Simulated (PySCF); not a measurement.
C6H9AlFN: results and run times by method

C6H9AlFN (SMILES FCc1cccc[n+]1[AlH3-]) has 18 atoms, and is taken here as neutral and with spin multiplicity 1. An NMR calculation at the PBE0/pcSseg-1 level (205 basis functions) needed 90 s in PySCF, on 1 thread of an Intel Xeon at 2.5 GHz. Every run below took under five minutes.

Neighbour distances include: Al–N 2.06 Å, C–F 1.37 Å, C–N 1.34 to 1.35 Å, C–C 1.39 to 1.50 Å. TDDFT calculation with polarisability, run with PySCF 2.14.0 (with in-house routines). Settings: def2-SVPD (259 functions); density fitting; continuum solvent, dimethylsulfoxide. CAM-B3LYP (6 singlets) took 2.6 min on 1 thread of an Intel Xeon at 2.5 GHz. Result: lowest singlet excitation 5.30 eV, HOMO–LUMO gap 8.52 eV.

The geometry is the same as above. NMR calculation, run with PySCF 2.14.0 (with in-house routines). Settings: pcSseg-1 (205 functions); density fitting; continuum solvent, dimethylsulfoxide. PBE0 took 90 s on 1 thread of an Intel Xeon at 2.5 GHz. Result: mean C shielding 49.2 ppm, mean H shielding 24.79 ppm, HOMO–LUMO gap 6.13 eV.

Each time is the wall time of a single run on a host shared with other jobs, which makes it rough. Results belong to these settings; their convergence is not shown here.
